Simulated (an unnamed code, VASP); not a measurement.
# What HSE06 cost for Mg65Si32

The system is a supercell of composition Mg65Si32. A run at the HSE06 level (97 atoms, 1×1×1 shifted k mesh) took 38 s in the unnamed code, on one NVIDIA GB200 GPU and 8 threads of an Arm Neoverse V2.

Cell: 97 atoms, edges of 12.649 Å, angles of 90°, 20.87 Å³ per atom. Single point with forces, populations and analysis of states, computed with the unnamed code. Settings: plane waves to 420 eV with PAW; a 1×1×1 shifted k mesh; no spin polarisation; symmetry off. HSE06 took 38 s on one NVIDIA GB200 GPU and 8 threads of an Arm Neoverse V2. Result: largest force 0.043 eV/Å.

At one k point in this cell, the results of HSE06 may be off.

The cell is the same as above. Single point with forces, stress and fields on a grid, computed with VASP 6.6.1. Settings: plane waves to 520 eV with PAW (Mg, Si); a 1×1×1 shifted k mesh; no spin polarisation; symmetry off. PBEsol result: gap 0.19 eV, pressure 0.2 GPa, largest force 0.081 eV/Å.

A busy host probably lengthened the run of PBEsol.

The HSE06 run was launched with `dft run in.yaml --threads 8 --pin off --max-ram 118750MiB --runs-dir r --events-out ev --progress --plain --backend cuda --devices 0, --max-vram 170GiB`.

Times are wall-clock times, each measured once on a host shared with other jobs, which makes it rough. Other jobs may have used the GPU too. The unnamed code was a development build of December 2026, and later builds may differ in speed. Gaps lie between the cell's highest filled and lowest empty level on the k mesh. Results belong to these settings; their convergence is not shown here.
